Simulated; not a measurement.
# What HF and r²SCAN cost for GeSiNH2

GeSiNH2 (SMILES [SiH][N]=[GeH]) has 5 atoms, and is taken here as neutral and with spin multiplicity 2. A run at the r²SCAN-D4/def2-SVP level (74 basis functions) needed 3.9 s, on 1 thread of an Arm Neoverse V1.

Neighbour distances: Ge–N 1.79 Å, Si–N 1.63 Å, Ge–H 1.67 Å, Si–H 1.48 Å. Single points, computed with an electronic-structure code. Settings: unrestricted. Each one ran with 1 thread of an Arm Neoverse V1.
- r²SCAN-D4 (def2-SVP, 74 functions; no search from other starts): 3.9 s; energy −2421.90430 hartree
- HF (STO-3G, 34 functions): 1.1 s; energy −2392.14905 hartree

No cost ratio is given, since the runs differ in settings.

The r²SCAN-D4/def2-SVP run was launched with `dft run input.yaml --threads 1 --pin off --max-ram 2610MiB --events-out events.jsonl --progress --plain --runs-dir runs`.

Times are wall-clock times, each measured once on a shared host, where other jobs can slow it. The program was a development build of December 2026, and later builds may differ in speed. Unless noted, its times include a search for a lower state from other starts. The results hold for the settings shown, and need not be converged.
